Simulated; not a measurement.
# What PBE and HSE06 cost for Ga64BO96

The system is a supercell of composition Ga64BO96. A run at the HSE06 level (161 atoms, 1×1×1 k mesh) took 57 s, on one NVIDIA H100 GPU and 4 threads of an AMD EPYC 7R13 (Zen 3). Every run below took under a minute.

Cell: 161 atoms, edges of 12.456, 12.333 and 11.754 Å, angles of 90°, 103.7° and 90°, 10.90 Å³ per atom. Single points with forces, computed with an electronic-structure code. Settings: spin-polarised; total moment held. Hardware for each run: one NVIDIA H100 GPU and 4 threads of an AMD EPYC 7R13 (Zen 3).

| Method | Basis | k mesh | Gap (eV) | Largest force (eV/Å) | Net moment (μB) | Wall time |
| --- | --- | --- | --- | --- | --- | --- |
| PBE | PAW (an earlier set), 420 eV | 1×1×1 shifted | 0.43 | 0.088 | 1.00 | 8.3 s |
| r²SCAN | PAW (an earlier set), 500 eV | 1×1×1 | 1.33 | 0.248 | 1.00 | 6.8 s |
| HSE06 | PAW (an earlier set), 420 eV | 1×1×1 | 1.55 | 0.367 | 1.00 | 57 s |

No ratio to PBE is drawn for r²SCAN or HSE06, since the runs differ in settings. At one k point in this cell, the results of HSE06 may be off.

Each time is the wall time of a single run on a host shared with other jobs, which makes it rough. Other jobs may have used the GPU too. The times of the program are those of a development build of December 2026. With spin, its times can include a search for a lower state. Gaps lie between the cell's highest filled and lowest empty level on the k mesh. Results belong to these settings; their convergence is not shown here.
